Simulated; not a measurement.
# How long does CCSD(T) take for ZrNH3OF2?

ZrNH3OF2 (SMILES [NH2][Zr]([OH])([F])[F]) has 8 atoms, and is taken here as neutral and with spin multiplicity 1. A run at the CCSD(T)/def2-TZVPP level (222 basis functions) took 2.7 min, on 4 threads of an Arm Neoverse V2. Every run below took under five minutes.

Neighbour distances include: Zr–F 1.92 Å, Zr–O 1.91 Å, Zr–N 2.02 Å, O–H 0.95 Å. Single points, run with an electronic-structure code. Settings: core potential. Each run used 4 threads of an Arm Neoverse V2.

| Method | Basis | Energy (hartree) | Correlation energy (hartree) | HOMO–LUMO gap (eV) | Dipole (D) | Wall time | Notes |
| --- | --- | --- | --- | --- | --- | --- | --- |
| BLYP-D4 | def2-TZVPP (222 functions) | −378.91379 | – | 4.89 | – | 1.7 s |  |
| revPBE-D4 | def2-TZVPP (222 functions) | −378.90670 | – | 4.95 | – | 1.4 s |  |
| B97M-V | def2-TZVPP (222 functions) | −378.86861 | – | 5.51 | – | 7.0 s |  |
| r²SCAN-D4 | def2-TZVPP (222 functions) | −378.84505 | – | 5.46 | 2.73 | 3.5 s | also forces |
| HSE06-D4 | def2-TZVPP (222 functions) | −378.60257 | – | 6.48 | – | 2.2 s |  |
| PBE0-D4 | def2-TZVPP (222 functions) | −378.61825 | – | 7.26 | – | 2.1 s |  |
| r²SCAN0-D4 | def2-TZVPP (222 functions) | −378.75286 | – | 7.66 | – | 3.5 s |  |
| PBE-QIDH | def2-TZVPP (222 functions) | −378.51653 | – | – | – | 3.9 s | 4 frozen orbitals |
| MP2 | def2-QZVPP (399 functions) | −378.37637 | −1.44745 | – | – | 10 s | 4 frozen orbitals |
| RPA@PBE | def2-TZVPP (222 functions) | −378.78915 | −1.96573 | – | – | 4.3 s | 4 frozen orbitals |
| CCSD(T) | def2-TZVPP (222 functions) | −378.26832 | −1.35961 | – | – | 2.7 min | 4 frozen orbitals |

With matching settings and hardware, PBE-QIDH/def2-TZVPP took about 2.3 times as long as BLYP-D4/def2-TZVPP, RPA@PBE/def2-TZVPP about 2.5 times and CCSD(T)/def2-TZVPP about 94 times. No ratio to BLYP-D4/def2-TZVPP is drawn for r²SCAN-D4/def2-TZVPP or MP2/def2-QZVPP, since the runs differ in settings.

The CCSD(T)/def2-TZVPP run was launched with `dft run in.yaml --threads 4 --pin off --events-out ev --progress --plain --max-ram 10444MiB`.

Times are wall-clock times, each measured once on a shared host, where other jobs can slow it. The program was a development build of December 2026, and later builds may differ in speed. Unless noted, its times include a search for a lower state from other starts. Results belong to these settings; their convergence is not shown here.
